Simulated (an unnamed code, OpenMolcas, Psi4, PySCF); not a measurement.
# What PBE and CCSD(T) cost for CH2BrF

CH2BrF has 5 atoms, and is taken here with a charge of +1 and with spin multiplicity 2. A run at the CCSD(T)/cc-pVDZ level (65 basis functions) finished in 31 s in the unnamed code, on 1 thread of an Arm Neoverse V2.

Neighbour distances: C–Br 1.93 Å, C–F 1.35 Å, C–H 1.09 Å. Single points, computed with the unnamed code. Settings: cc-pVDZ (65 functions); unrestricted. Each run used 1 thread of an Arm Neoverse V2.

| Method | Energy (hartree) | Correlation energy (hartree) | Wall time | Notes |
| --- | --- | --- | --- | --- |
| PBE | −2712.34762 | – | 8.7 s |  |
| revPBE | −2712.61859 | – | 9.0 s |  |
| r²SCAN | −2712.79281 | – | 27 s |  |
| HF | −2710.47585 | – | 5.4 s |  |
| HSE06 | −2712.43037 | – | 14 s |  |
| PBE0 | −2712.43156 | – | 14 s |  |
| ωB97M-V | −2712.67831 | – | 2.2 min |  |
| B2PLYP | −2712.32439 | – | 15 s | 11 frozen orbitals |
| MP2 | −2710.90602 | −0.43016 | 5.1 s | 11 frozen orbitals |
| RPA@PBE | −2711.13149 | −0.71922 | 13 s | 11 frozen orbitals |
| CCSD(T) | −2710.94533 | −0.46948 | 31 s | 11 frozen orbitals |

No ratio to PBE is drawn for the higher levels, because of different settings or searches for a lower state. MP2 gives 92 % of the correlation energy of CCSD(T).

The geometry is the same as above. Single points, run with Psi4 1.11. Settings: cc-pVDZ (65 functions); unrestricted.

| Method | Energy (hartree) | Correlation energy (hartree) | Hardware | Notes |
| --- | --- | --- | --- | --- |
| PBE | −2712.34762 | – | 1 thread, AMD EPYC 9R45 (Zen 5) | also forces |
| r²SCAN | −2712.79299 | – | 1 thread, AMD EPYC 9R45 (Zen 5) |  |
| HF | −2710.47585 | – | 1 thread, Intel Xeon Platinum 8259CL (Cascade Lake) | also forces |
| ωB97M-V | −2712.67831 | – | 1 thread, AMD EPYC 9B45 (Zen 5) |  |
| B2PLYP | −2712.32440 | – | 1 thread, AMD EPYC 9B45 (Zen 5) | 11 frozen orbitals; density fitting for correlation |
| MP2 | −2710.90602 | −0.43016 | 1 thread, Intel Xeon Platinum 8259CL (Cascade Lake) | 11 frozen orbitals |
| MP3 | −2710.92612 | −0.45027 | 1 thread, AMD EPYC 9B45 (Zen 5) | 11 frozen orbitals |
| CCSD(T) | −2710.94533 | −0.46948 | 1 thread, Intel Xeon Platinum 8259CL (Cascade Lake) | 11 frozen orbitals |

MP2 gives 92 % of the correlation energy of CCSD(T).

The geometry is the same as above. Single points, run with PySCF 2.14.0. Settings: cc-pVDZ (65 functions); unrestricted. Each run used 1 thread of an Arm Neoverse V1.

| Method | Energy (hartree) | Correlation energy (hartree) | Notes |
| --- | --- | --- | --- |
| PBE | −2712.34762 | – |  |
| r²SCAN | −2712.79281 | – |  |
| B3LYP | −2712.89881 | – |  |
| B2PLYP | −2712.32439 | – | 11 frozen orbitals |
| CCSD(T) | −2710.94533 | −0.46948 | 11 frozen orbitals |

The geometry is the same as above. Single points, run with OpenMolcas 26.06. Settings: cc-pVDZ (65 functions). Hardware for each run: 1 thread of an Arm Neoverse V1.

| Method | Energy (hartree) | Notes |
| --- | --- | --- |
| PBE | −2712.34762 | unrestricted |
| r²SCAN | −2712.79288 | unrestricted |
| HF | −2710.47585 | unrestricted |
| B3LYP | −2712.89881 | unrestricted |
| CCSD(T) | −2710.94534 | 11 frozen orbitals; restricted open-shell |

The CCSD(T) (unnamed code) run was launched with `dft run molecule.yaml --threads 1 --pin off --max-ram 3480MiB --events-out events.jsonl --progress --plain --runs-dir runs`.

Times are wall-clock times, each measured once on a host shared with other jobs, which makes it rough. The times of the unnamed code are those of a development build of December 2026. Unless noted, its times include a search for a lower state from other starts. Results belong to these settings; their convergence is not shown here.
